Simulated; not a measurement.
# HfTi3Ge8 at 2 levels of theory: results, times and hardware

The system is a crystal of composition HfTi3Ge8. A relaxation of cell and atoms at the r²SCAN level (12 atoms, 8×6×6 k mesh) needed 8.8 min, on 2 threads of an Intel Xeon Platinum 8488C (Sapphire Rapids). Every run below took under ten minutes.

Starting cell: 12 atoms, space group C222, edges of 5.077, 6.197 and 6.197 Å, angles of 90.9°, 90° and 90°, 16.25 Å³ per atom. Relaxation of cell and atoms, computed with an electronic-structure code. Settings: plane waves to 500 eV with PAW; an 8×6×6 k mesh; no spin polarisation. r²SCAN took 8.8 min on 2 threads of an Intel Xeon Platinum 8488C (Sapphire Rapids). Result: relaxed volume 16.29 Å³/atom, no gap.

Starting cell: 12 atoms, space group C222, edges of 5.038, 6.157 and 6.157 Å, angles of 91.4°, 90° and 90°, 15.91 Å³ per atom. Relaxation of cell and atoms, run with an electronic-structure code. Settings: plane waves to 420 eV with PAW; an 8×6×6 k mesh; no spin polarisation. PBEsol took 8.2 min on 2 threads of an Arm Neoverse V1. Result: relaxed volume 15.95 Å³/atom, no gap.

The r²SCAN run was launched with `dft run input.yaml --threads 2 --pin off --max-ram 5120MiB --backend cpu --events-out ev --progress --plain --runs-dir out`.

Each time is the wall time of a single run on a host shared with other jobs, which makes it rough. The program was a development build of December 2026, and later builds may differ in speed. Results belong to these settings; their convergence is not shown here.
